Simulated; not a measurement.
# The cost of calculations on InBi2Sb3

The system is a crystal of composition InBi2Sb3. A relaxation of cell and atoms at the r²SCAN+rVV10 level (6 atoms, 6×6×2 k mesh) took 2.2 min, on 2 threads of an Arm Neoverse V1.

Starting cell: 6 atoms, space group P3m1, edges of 4.455, 4.455 and 13.638 Å, angles of 90°, 90° and 120°, 39.07 Å³ per atom. Relaxation of cell and atoms, run with an electronic-structure code. Settings: plane waves to 500 eV with PAW; a 6×6×2 k mesh; no spin polarisation. r²SCAN+rVV10 took 2.2 min on 2 threads of an Arm Neoverse V1. Result: relaxed volume 39.52 Å³/atom, no gap.

Starting cell: 6 atoms, space group P3m1, edges of 4.513, 4.513 and 10.967 Å, angles of 90°, 90° and 120°, 32.23 Å³ per atom. Relaxation of cell and atoms, run with an electronic-structure code. Settings: plane waves to 420 eV with PAW; a 6×6×2 k mesh; no spin polarisation. PBEsol took 1.7 min on 2 threads of an Arm Neoverse V1. Result: relaxed volume 39.07 Å³/atom, no gap.

The r²SCAN+rVV10 run was launched with `dft run input.yaml --threads 2 --pin off --max-ram 2211MiB --backend cpu --events-out ev --progress --plain --runs-dir out`.

Each time is the wall time of a single run on a shared host, where other jobs can slow it. The program was a development build of December 2026, and later builds may differ in speed. The results hold for the settings shown, and need not be converged.
